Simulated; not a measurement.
# LuH3O3 at 2 levels of theory: results, times and hardware

The system is a crystal of composition LuH3O3. A run at the r²SCAN level (14 atoms, 5×5×7 k mesh) finished in 34 s, on 1 thread of an Arm Neoverse V2.

Cell: 14 atoms, space group P6_3/m, edges of 6.226, 6.226 and 3.463 Å, angles of 90°, 90° and 120°, 8.30 Å³ per atom. Single points with forces, stress, populations and field gradients, run with an electronic-structure code. Settings: a 5×5×7 k mesh; no spin polarisation. Hardware for each run: 1 thread of an Arm Neoverse V2.
- PBE (plane waves to 420 eV with PAW): 16 s; gap 3.63 eV, pressure 2.5 GPa, largest force 0.178 eV/Å
- r²SCAN (plane waves to 500 eV with PAW; also fields on a grid): 34 s; gap 4.20 eV, pressure −2.3 GPa, largest force 0.482 eV/Å

No cost ratio is given, since the runs differ in settings.

The r²SCAN run was launched with `dft run input.yaml --threads 1 --pin off --max-ram 2560MiB --backend cpu --events-out ev --progress --plain --runs-dir out`.

Times are wall-clock times, each measured once on a host shared with other jobs, which makes it rough. The times of the program are those of a development build of December 2026. Gaps are read on the k mesh, which can miss the band edges. Results belong to these settings; their convergence is not shown here.
